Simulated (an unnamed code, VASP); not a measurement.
# What r²SCAN cost for Ca3TiO

The system is a crystal of composition Ca3TiO. A relaxation of cell and atoms at the r²SCAN level (5 atoms, 8×8×8 k mesh) finished in 2.6 min in the unnamed code, on 1 thread of an Arm Neoverse V2.

Starting cell: 5 atoms, space group Pm-3m, edges of 4.899 Å, angles of 90°, 23.52 Å³ per atom. Relaxation of cell and atoms, run with the unnamed code. Further output: populations. Settings: plane waves to 500 eV with PAW; an 8×8×8 k mesh; spin-polarised. r²SCAN took 2.6 min on 1 thread of an Arm Neoverse V2. Result: relaxed volume 24.16 Å³/atom, no gap, net moment 4.38 μB.

Another cell: 5 atoms, space group Pm-3m, edges of 4.861 Å, angles of 90°, 22.98 Å³ per atom. Single point with populations, run with VASP 6.6.1. Settings: plane waves to 600 eV with PAW (Ca_sv, O, Ti_sv); a 4×4×4 k mesh; spin-polarised; PBEsol. Result: no gap, pressure 0.3 GPa, net moment 3.60 μB.

The r²SCAN run was launched with `dft run input.yaml --threads 1 --pin off --max-ram 2560MiB --backend cpu --events-out ev --progress --plain --runs-dir out`.

Times are wall-clock times, each measured once on a host shared with other jobs, which makes it rough. The unnamed code was a development build of December 2026, and later builds may differ in speed. With spin, its times can include a search for a lower state. Some runs may not have reached the lowest state. The results hold for the settings shown, and need not be converged.
